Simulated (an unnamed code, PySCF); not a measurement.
# What r²SCAN and CCSD(T) cost for C6H7Br

C6H7Br (SMILES C=CC=CC(=C)Br) has 14 atoms, and is taken here as neutral and with spin multiplicity 1. A run at the CCSD(T)/def2-SVP level (151 basis functions) needed 27 s in the unnamed code, on 2 threads of an Intel Xeon 6975P-C (Granite Rapids).

Neighbour distances: C–Br 1.92 Å, C–C 1.34 to 1.46 Å, C–H 1.09 to 1.10 Å. Single points, computed with the unnamed code. Each run used 2 threads of an Intel Xeon 6975P-C (Granite Rapids).
- MP2 (def2-TZVPP, 332 functions; 15 frozen orbitals): 13 s; energy −2804.96480 hartree, correlation energy −1.23971 hartree
- CCSD(T) (def2-SVP, 151 functions; 15 frozen orbitals): 27 s; energy −2804.27511 hartree, correlation energy −1.12115 hartree

No cost ratio is given, since the runs differ in settings.

Another geometry was used too. Neighbour distances: C–Br 1.92 Å, C–C 1.33 to 1.44 Å, C–H 1.08 to 1.09 Å. TDDFT calculation with polarisability, computed with PySCF 2.14.0 (with in-house routines). Settings: def2-SVPD (217 functions); density fitting; PBE0 (6 singlets and 2 triplets). Result: lowest singlet excitation 4.66 eV, HOMO–LUMO gap 4.76 eV.

Another geometry was used too. Neighbour distances: C–Br 1.93 Å, C–C 1.33 to 1.45 Å, C–H 1.08 Å. Single point, run with the unnamed code. Settings: def2-SVP (151 functions); no search from other starts. r²SCAN-D4 took 2.4 s on 2 threads of an Intel Xeon 6975P-C (Granite Rapids). Result: energy −2806.30924 hartree, HOMO–LUMO gap 3.53 eV.

The CCSD(T)/def2-SVP run was launched with `dft run input.yaml --threads 2 --pin off --max-ram 5220MiB --events-out events.jsonl --progress --plain --runs-dir runs`.

Each time is the wall time of a single run on a host shared with other jobs, which makes it rough. The unnamed code was a development build of December 2026, and later builds may differ in speed. Unless noted, its times include a search for a lower state from other starts. Results belong to these settings; their convergence is not shown here.
